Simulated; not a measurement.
# What BLYP and CCSD(T) cost for C2H6GaNO

C2H6GaNO has 11 atoms, and is taken here as neutral and with spin multiplicity 1. A run at the CCSD(T)/def2-TZVPP level (256 basis functions) finished in 4.7 min, on 4 threads of an Arm Neoverse V1. Every run below took under five minutes.

Neighbour distances include: Ga–O 1.91 Å, Ga–N 2.12 Å, C–O 1.31 Å, C–N 1.48 Å. Single points, computed with an electronic-structure code. Each one ran with 4 threads of an Arm Neoverse V1.

| Method | Basis | Energy (hartree) | Correlation energy (hartree) | HOMO–LUMO gap (eV) | Dipole (D) | Wall time | Notes |
| --- | --- | --- | --- | --- | --- | --- | --- |
| BLYP-D4 | def2-TZVPP (256 functions) | −2134.76434 | – | 3.95 | – | 2.6 s |  |
| revPBE-D4 | def2-TZVPP (256 functions) | −2134.56620 | – | 4.08 | – | 2.7 s |  |
| B97M-V | def2-TZVPP (256 functions) | −2134.35039 | – | 4.42 | – | 10 s |  |
| r²SCAN-D4 | def2-TZVPP (256 functions) | −2134.62443 | – | 4.69 | 3.61 | 6.5 s | also forces |
| HSE06-D4 | def2-TZVPP (256 functions) | −2134.24677 | – | 5.24 | – | 4.0 s |  |
| PBE0-D4 | def2-TZVPP (256 functions) | −2134.25872 | – | 6.01 | – | 3.6 s |  |
| r²SCAN0-D4 | def2-TZVPP (256 functions) | −2134.56890 | – | 6.43 | – | 7.0 s |  |
| PBE-QIDH | def2-TZVPP (256 functions) | −2133.88478 | – | – | – | 8.0 s | 13 frozen orbitals |
| MP2 | def2-QZVPP (497 functions) | −2133.23854 | −1.30808 | – | – | 32 s | 13 frozen orbitals |
| RPA@PBE | def2-TZVPP (256 functions) | −2133.39610 | −1.59311 | – | – | 7.5 s | 13 frozen orbitals |
| CCSD(T) | def2-TZVPP (256 functions) | −2132.95263 | −1.07207 | – | – | 4.7 min | 13 frozen orbitals |

At the same numerical settings on the same kind of machine, PBE-QIDH/def2-TZVPP took about 3.1 times as long as BLYP-D4/def2-TZVPP, RPA@PBE/def2-TZVPP about 2.9 times and CCSD(T)/def2-TZVPP about 110 times. No ratio to BLYP-D4/def2-TZVPP is drawn for r²SCAN-D4/def2-TZVPP or MP2/def2-QZVPP, since the runs differ in settings.

The CCSD(T)/def2-TZVPP run was launched with `dft run in.yaml --threads 4 --pin off --events-out ev --progress --plain --max-ram 10444MiB`.

Times are wall-clock times, each measured once on a shared host, where other jobs can slow it. The times of the program are those of a development build of December 2026. Unless noted, its times include a search for a lower state from other starts. The results hold for the settings shown, and need not be converged.
